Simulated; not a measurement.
# The cost of calculations on Ge3SiO8

The system is a periodic cell of composition Ge3SiO8. A run at the HSE06 level (72 atoms, 1×1×1 k mesh) took 7.5 min, on 7 threads of an Arm Neoverse V2. Every run below took under ten minutes.

Starting cell: 72 atoms, space group P1, edges of 9.962, 9.962 and 11.255 Å, angles of 90°, 90° and 120°, 13.43 Å³ per atom. Relaxation of the atoms and part of the cell, run with an electronic-structure code. Further output: populations. Settings: plane waves to 420 eV with PAW; a 1×1×1 shifted k mesh; no spin polarisation. PBEsol took 3.7 min on 7 threads of an Arm Neoverse V2. Result: relaxed volume 13.40 Å³/atom, gap 4.67 eV.

A busy host probably lengthened the run of PBEsol.

Another cell: 72 atoms, space group P1, edges of 9.946, 9.975 and 11.232 Å, angles of 90°, 90° and 120°, 13.40 Å³ per atom. Single point with forces, populations and analysis of states, computed with an electronic-structure code. Settings: plane waves to 420 eV with PAW; a 1×1×1 k mesh; no spin polarisation. HSE06 took 7.5 min on 7 threads of an Arm Neoverse V2. Result: gap 5.58 eV, largest force 0.465 eV/Å.

The HSE06 run was launched with `dft run in.yaml --threads 7 --pin off --max-ram 13300MiB --runs-dir r --events-out ev --progress --plain`.

Each time is the wall time of a single run on a host shared with other jobs, which makes it rough. The times of the program are those of a development build of December 2026. Gaps are read on the k mesh, which can miss the band edges. The 1×1×1 mesh is coarse, and a denser one would cost more. The results hold for the settings shown, and need not be converged.
